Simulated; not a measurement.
What PBE and CCSD(T) cost for C3H3FN

C3H3FN has 8 atoms, and is taken here with a charge of −1 and with spin multiplicity 1. A run at the CCSD(T)/def2-TZVPPD level (239 basis functions) took 2.0 min, on 4 threads of an Arm Neoverse V1. Every run below took under five minutes.

Neighbour distances: C–F 1.52 Å, C–N 1.17 Å, C–C 1.39 to 1.43 Å, C–H 1.08 to 1.09 Å. Single points, computed with an electronic-structure code. Hardware for each run: 4 threads of an Arm Neoverse V1.

Method     Basis                        Energy (hartree)  Correlation energy (hartree)  Wall time  Notes
PBE-D4     def2-TZVPPD (239 functions)  −270.53327        –                             1.6 s
revPBE-D4  def2-TZVPPD (239 functions)  −270.77438        –                             1.8 s
B97M-V     def2-TZVPPD (239 functions)  −270.78790        –                             7.0 s
r²SCAN-D4  def2-TZVPPD (239 functions)  −270.69097        –                             3.3 s
HF         STO-3G (28 functions)        −265.52228        –                             0.10 s
B3LYP-D4   def2-TZVPPD (239 functions)  −270.84813        –                             2.2 s
HSE06-D4   def2-TZVPPD (239 functions)  −270.51851        –                             2.3 s
ωB97M-V    def2-TZVPPD (239 functions)  −270.74255        –                             7.0 s
B2PLYP     def2-TZVPPD (239 functions)  −270.63849        –                             4.8 s      5 frozen orbitals
MP2        def2-QZVPPD (417 functions)  −270.34164        −1.01135                      17 s       5 frozen orbitals
CCSD(T)    def2-TZVPPD (239 functions)  −270.32090        −1.00134                      2.0 min    5 frozen orbitals

With matching settings and hardware, ωB97M-V/def2-TZVPPD took about 4.4 times as long as PBE-D4/def2-TZVPPD, B2PLYP/def2-TZVPPD about 3.0 times and CCSD(T)/def2-TZVPPD about 76 times. No ratio to PBE-D4/def2-TZVPPD is drawn for MP2/def2-QZVPPD, since the runs differ in settings.

The CCSD(T)/def2-TZVPPD run was launched with:
    dft run in.yaml --threads 4 --pin off --events-out ev --progress --plain --max-ram 9574MiB

Times are wall-clock times, each measured once on a shared host, where other jobs can slow it. The times of the program are those of a development build of December 2026. Unless noted, its times include a search for a lower state from other starts. Results belong to these settings; their convergence is not shown here.
